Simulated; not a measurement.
# The cost of calculations on C5H5FN2S

C5H5FN2S (SMILES C=CCc1nsc(F)n1) has 14 atoms, and is taken here as neutral and with spin multiplicity 1. A run at the r²SCAN-D4/def2-SVP level (155 basis functions) took 2.6 s, on 4 threads of an Arm Neoverse V1. Every run below took under ten seconds.

Neighbour distances include: N–S 1.63 Å, C–S 1.75 Å, C–F 1.31 Å, C–N 1.28 to 1.36 Å. Single points, computed with an electronic-structure code. Hardware for each run: 4 threads of an Arm Neoverse V1.
- r²SCAN-D4 (def2-SVP, 155 functions; no search from other starts): 2.6 s; energy −800.37433 hartree
- HF (STO-3G, 54 functions): 0.30 s; energy −788.57294 hartree

No cost ratio is given, since the runs differ in settings.

The r²SCAN-D4/def2-SVP run was launched with `dft run input.yaml --threads 4 --pin off --max-ram 7830MiB --events-out events.jsonl --progress --plain --runs-dir runs`.

Times are wall-clock times, each measured once on a host shared with other jobs, which makes it rough. The program was a development build of December 2026, and later builds may differ in speed. Unless noted, its times include a search for a lower state from other starts. Results belong to these settings; their convergence is not shown here.
